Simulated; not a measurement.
# Ga11PO18: results and run times by method

The system is a supercell of composition Ga11PO18 with a charge of +2 per cell. A run at the HSE06 level (30 atoms, 1×1×1 shifted k mesh) took 11 s, on one NVIDIA H100 GPU and 2 threads of an AMD EPYC 7R13 (Zen 3), building on an earlier run. Every run below took under a minute.

Cell: 30 atoms, edges of 9.250, 5.877 and 6.416 Å, angles of 103.3°, 103.9° and 90°, 10.96 Å³ per atom. Single points with forces, computed with an electronic-structure code. Settings: a 1×1×1 shifted k mesh; no spin polarisation. Each one ran with one NVIDIA H100 GPU and 2 threads of an AMD EPYC 7R13 (Zen 3).
- PBE (plane waves to 550 eV with PAW (an earlier set)): 3.1 s; gap 3.68 eV, largest force 0.042 eV/Å
- r²SCAN (plane waves to 500 eV with PAW (an earlier set)): 2.8 s; gap 4.27 eV, largest force 0.229 eV/Å
- HSE06 (plane waves to 420 eV with PAW (an earlier set); started from an earlier run; also populations and analysis of states): 11 s; gap 5.54 eV, largest force 0.397 eV/Å

No ratio to PBE is drawn for r²SCAN or HSE06, since the runs differ in settings. At one k point in this cell, the results of HSE06 may be off.

Times are wall-clock times, each measured once on a host shared with other jobs, which makes it rough. Other jobs may have used the GPU too. The program was a development build of December 2026, and later builds may differ in speed. Gaps lie between the cell's highest filled and lowest empty level on the k mesh. The 1×1×1 mesh is coarse, and a denser one would cost more. Results belong to these settings; their convergence is not shown here.
